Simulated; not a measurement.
How long does full CI take for LiGaH2?

LiGaH2 has 4 atoms, and is taken here with a charge of +1 and with spin multiplicity 2. A run at the full CI/6-31G level (42 basis functions) took 1.9 s, on 1 thread of an AMD EPYC 9B14. Every run below took under a minute.

Neighbour distances: Li–Ga 2.34 Å, Ga–H 1.65 Å, Li–H 1.86 Å. Single points, run with an electronic-structure code. Hardware for each run: 1 thread of an AMD EPYC 9B14.

Method    Basis                    Energy (hartree)  Correlation energy (hartree)  Wall time  Notes
BLYP      6-31G (42 functions)     −1932.98894       –                             0.93 s     unrestricted
PBE       6-31G (42 functions)     −1932.60080       –                             0.84 s     unrestricted
r²SCAN    6-31G (42 functions)     −1932.90393       –                             2.1 s      unrestricted; also forces
HF        6-31G (42 functions)     −1931.27107       –                             0.39 s     unrestricted
B3LYP     6-31G (42 functions)     −1932.99098       –                             1.3 s      unrestricted
PBE0      6-31G (42 functions)     −1932.65641       –                             1.4 s      unrestricted; also forces
ωB97M-V   6-31G (42 functions)     −1932.81010       –                             5.5 s      unrestricted; also forces
B2PLYP    6-31G (42 functions)     −1932.49489       –                             1.4 s      15 frozen orbitals; unrestricted
MP2       cc-pVDZ (51 functions)   −1946.69320       −0.07539                      1.0 s      9 frozen orbitals; unrestricted; scalar-relativistic; also forces
RPA@PBE   6-31G (42 functions)     −1931.34530       −0.09214                      1.1 s      15 frozen orbitals; unrestricted
CCSD(T)   6-31G (42 functions)     −1931.31795       −0.04688                      1.3 s      15 frozen orbitals; unrestricted; also forces
BCCD(T)   6-31G (42 functions)     −1931.31795       −0.04689                      0.99 s     15 frozen orbitals; unrestricted
CCSDT     def2-SVP (51 functions)  −1931.43528       −0.07443                      13 s       15 frozen orbitals; unrestricted; also forces
CCSDT(Q)  6-31G (42 functions)     −1931.31829       −0.04721                      3.8 s      15 frozen orbitals; unrestricted
full CI   6-31G (42 functions)     −1931.31808       –                             1.9 s      15 frozen orbitals; restricted open-shell

No ratio to PBE/6-31G is drawn for the higher levels, because of different settings or searches for a lower state. CCSDT(Q)/6-31G lies 0.34 millihartree below CCSD(T)/6-31G.

The full CI/6-31G run was launched with:
    dft run in.yaml --threads 1 --pin off --events-out ev --progress --plain --max-ram 2393MiB

Times are wall-clock times, each measured once on a shared host, where other jobs can slow it. The program was a development build of December 2026, and later builds may differ in speed. Unless noted, its times include a search for a lower state from other starts. Results belong to these settings; their convergence is not shown here.
